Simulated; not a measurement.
# C4H5: results and run times by method

C4H5 (SMILES C=C1[CH-]C1) has 9 atoms, and is taken here with a charge of −1 and with spin multiplicity 1. A run at the CCSD(T)/def2-TZVPPD level (233 basis functions) finished in 7.0 min, on 2 threads of an Arm Neoverse V2. Every run below took under ten minutes.

Neighbour distances: C–C 1.36 to 1.51 Å, C–H 1.09 to 1.10 Å. Single points, run with an electronic-structure code. Settings: def2-TZVPPD (233 functions). Each one ran with 2 threads of an Arm Neoverse V2.
- PBE-D4: 2.3 s; energy −155.18418 hartree
- r²SCAN-D4: 4.6 s; energy −155.28872 hartree
- B3LYP-D4: 3.3 s; energy −155.40268 hartree
- PBE0-D4: 2.9 s; energy −155.19602 hartree, HOMO–LUMO gap 3.59 eV
- ωB97M-V: 11 s; energy −155.30499 hartree
- CCSD(T) (4 frozen orbitals): 7.0 min; energy −155.02952 hartree, correlation energy −0.73665 hartree

At the same numerical settings on the same kind of machine, r²SCAN-D4 took about 2.0 times as long as PBE-D4, ωB97M-V about 4.5 times and CCSD(T) about 180 times. The highest filled level lies above zero in at least one run, where the extra charge is then held only by the finite basis.

The CCSD(T) run was launched with `dft run in.yaml --threads 2 --pin off --events-out ev --progress --plain --max-ram 4352MiB`.

Each time is the wall time of a single run on a shared host, where other jobs can slow it. The times of the program are those of a development build of December 2026. Unless noted, its times include a search for a lower state from other starts. The results hold for the settings shown, and need not be converged.
